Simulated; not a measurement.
# C3H6O3SSi at 3 levels of theory: results, times and hardware

C3H6O3SSi (SMILES O=C1O[SiH2]C(CS)O1) has 14 atoms, and is taken here as neutral and with spin multiplicity 1. A run at the CCSD(T)/def2-SVP level (150 basis functions) took 40 s, on 4 threads of an Arm Neoverse V2.

Neighbour distances include: C–S 1.84 Å, Si–O 1.70 Å, Si–C 1.90 Å, C–O 1.19 to 1.44 Å. Single points, computed with an electronic-structure code. Each run used 4 threads of an Arm Neoverse V2.

| Method | Basis | Energy (hartree) | Correlation energy (hartree) | Wall time | Notes |
| --- | --- | --- | --- | --- | --- |
| MP2 | def2-TZVPP (354 functions) | −1029.83373 | −1.46886 | 12 s | 16 frozen orbitals |
| CCSD(T) | def2-SVP (150 functions) | −1028.97116 | −1.25901 | 40 s | 16 frozen orbitals |

No ratio is drawn from the two times, since the runs differ in settings.

Another geometry was used too. Neighbour distances include: C–S 1.83 Å, Si–O 1.64 Å, Si–C 1.93 Å, C–O 1.19 to 1.44 Å. Single point, run with an electronic-structure code. Settings: def2-SVP (150 functions); no search from other starts. r²SCAN-D4 took 2.4 s on 4 threads of an Arm Neoverse V2. Result: energy −1030.62363 hartree.

The CCSD(T)/def2-SVP run was launched with `dft run input.yaml --threads 4 --pin off --max-ram 7830MiB --events-out events.jsonl --progress --plain --runs-dir runs`.

Times are wall-clock times, each measured once on a host shared with other jobs, which makes it rough. The times of the program are those of a development build of December 2026. Unless noted, its times include a search for a lower state from other starts. Results belong to these settings; their convergence is not shown here.
